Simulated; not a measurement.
# Timings for C4H6Cl2Si: r²SCAN, CCSD(T) and more

C4H6Cl2Si (SMILES ClC1=CC[SiH](Cl)C1) has 13 atoms, and is taken here as neutral and with spin multiplicity 1. A run at the CCSD(T)/def2-SVP level (140 basis functions) took 24 s, on 4 threads of an Arm Neoverse V1. Every run below took under a minute.

Neighbour distances include: Si–Cl 2.07 Å, C–Cl 1.73 Å, Si–C 1.89 Å, C–C 1.34 to 1.50 Å. Single points, computed with an electronic-structure code. Hardware for each run: 4 threads of an Arm Neoverse V1.
- MP2 (def2-TZVPP, 334 functions; 19 frozen orbitals): 14 s; energy −1364.18713 hartree, correlation energy −1.14753 hartree
- CCSD(T) (def2-SVP, 140 functions; 19 frozen orbitals): 24 s; energy −1363.44431 hartree, correlation energy −0.99648 hartree

No cost ratio is given, since the runs differ in settings.

Another geometry was used too. Neighbour distances include: Si–Cl 2.01 Å, C–Cl 1.73 Å, Si–C 1.91 Å, C–C 1.32 to 1.50 Å. Single point, computed with an electronic-structure code. Settings: def2-SVP (140 functions); no search from other starts. r²SCAN-D4 took 2.3 s on 4 threads of an Arm Neoverse V1. Result: energy −1365.30704 hartree.

The CCSD(T)/def2-SVP run was launched with `dft run input.yaml --threads 4 --pin off --max-ram 7830MiB --events-out events.jsonl --progress --plain --runs-dir runs`.

Times are wall-clock times, each measured once on a shared host, where other jobs can slow it. The times of the program are those of a development build of December 2026. Unless noted, its times include a search for a lower state from other starts. The results hold for the settings shown, and need not be converged.
